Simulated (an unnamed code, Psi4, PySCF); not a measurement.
AlI: revSCAN, MP2 and more

AlI (SMILES [Al][I]) has 2 atoms, and is taken here as neutral and with spin multiplicity 3, which need not be its ground state. A run at the MP2/def2-TZVP level (87 basis functions) took 3.9 s in the unnamed code, on 1 thread of an Arm Neoverse V2.

Neighbour distances: Al–I 2.57 Å. Single point, run with PySCF 2.14.0. Settings: def2-TZVP (87 functions); unrestricted; density fitting; core potential; B3LYP-D4. Result: energy −540.20938 hartree, dipole 1.36 D.

Another geometry was used too. Neighbour distances: Al–I 2.54 Å. Single point with forces, computed with Psi4 1.11. Settings: def2-SVPD (59 functions); unrestricted; density fitting; core potential; revSCAN. Result: energy −540.16758 hartree, dipole 1.38 D.

The geometry is the same as just above. Single point, run with the unnamed code. Settings: def2-TZVP (87 functions); unrestricted; core potential. MP2 (9 frozen orbitals) took 3.9 s on 1 thread of an Arm Neoverse V2. Result: energy −539.09050 hartree, correlation energy −0.52284 hartree.

The MP2/def2-TZVP run was launched with:
    dft run run.yaml --threads 1 --pin off --max-ram 3480MiB --events-out events.jsonl --progress --plain --runs-dir runs

Times are wall-clock times, each measured once on a shared host, where other jobs can slow it. The unnamed code was a development build of December 2026, and later builds may differ in speed. Unless noted, its times include a search for a lower state from other starts. The results hold for the settings shown, and need not be converged.
